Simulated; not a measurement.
# C6H6BF: results and run times by method

C6H6BF (SMILES C=CC1=CB(F)C=C1) has 14 atoms, and is taken here as neutral and with spin multiplicity 3, which need not be its ground state. A run at the PBE0/def2-SVPD level (211 basis functions) needed 33 s, on 2 threads of an AMD EPYC (Zen 3).

Neighbour distances: B–F 1.33 Å, C–C 1.35 to 1.52 Å, B–C 1.57 to 1.58 Å, C–H 1.09 to 1.10 Å. Single point, run with an electronic-structure code. Settings: def2-SVPD (211 functions); unrestricted. PBE0 took 33 s on 2 threads of an AMD EPYC (Zen 3). Result: energy −356.22282 hartree.

Another geometry was used too. Neighbour distances: B–F 1.32 Å, C–C 1.33 to 1.50 Å, B–C 1.56 to 1.58 Å, C–H 1.08 Å. Single point, computed with an electronic-structure code. Settings: def2-SVP (142 functions); unrestricted; no search from other starts. r²SCAN-D4 took 15 s on 2 threads of an AMD EPYC (Zen 3). Result: energy −356.42249 hartree.

The PBE0/def2-SVPD run was launched with `dft run input.yaml --threads 2 --pin off --max-ram 5220MiB --events-out events.jsonl --progress --plain --runs-dir runs`.

Each time is the wall time of a single run on a host shared with other jobs, which makes it rough. The program was a development build of December 2026, and later builds may differ in speed. Unless noted, its times include a search for a lower state from other starts. Results belong to these settings; their convergence is not shown here.
